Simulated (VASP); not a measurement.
# PtTe2 at 3 levels of theory: results, times and hardware

The system is a sheet of composition PtTe2. A run at the HSE06 level (3 atoms, 6×6×1 k mesh) took 7.9 min in VASP, with 1 MPI rank on an AMD EPYC 9R14 (Zen 4).

Cell: 3 atoms, edges of 3.926, 3.926 and 18.791 Å, angles of 90°, 90° and 120°. Single points with forces and stress, computed with VASP 6.6.1. Settings: plane waves to 400 eV with PAW (Pt, Te).

| Method | k mesh | Gap (eV) | Largest force (eV/Å) | Wall time | Hardware | Notes |
| --- | --- | --- | --- | --- | --- | --- |
| PBEsol+SOC | 12×12×1 | – | 0.073 | 8.5 min | 1 MPI rank, AMD EPYC 7R13 (Zen 3) | noncollinear spin; also populations and fields on a grid |
| HSE06 | 6×6×1 | 1.34 | 0.040 | 7.9 min | 1 MPI rank, AMD EPYC 9R14 (Zen 4) | no spin polarisation |
| PBE0 | 6×6×1 | 1.97 | 0.046 | 12 min | 1 MPI rank, Intel Xeon Platinum 8375C (Ice Lake) | no spin polarisation |

No ratio to PBEsol+SOC is drawn for HSE06 or PBE0, since the runs differ in hardware and settings. The times of HSE06 and PBE0 include a first step with PBE, which took 27 s and 40 s. A busy host probably lengthened the run of PBEsol+SOC.

Each step of the HSE06 run was launched with `mpirun -np 1 vasp_std > vasp.out`.

Each time is the wall time of a single run on a shared host, where other jobs can slow it. Gaps are read on the k mesh, which can miss the band edges. The results hold for the settings shown, and need not be converged.
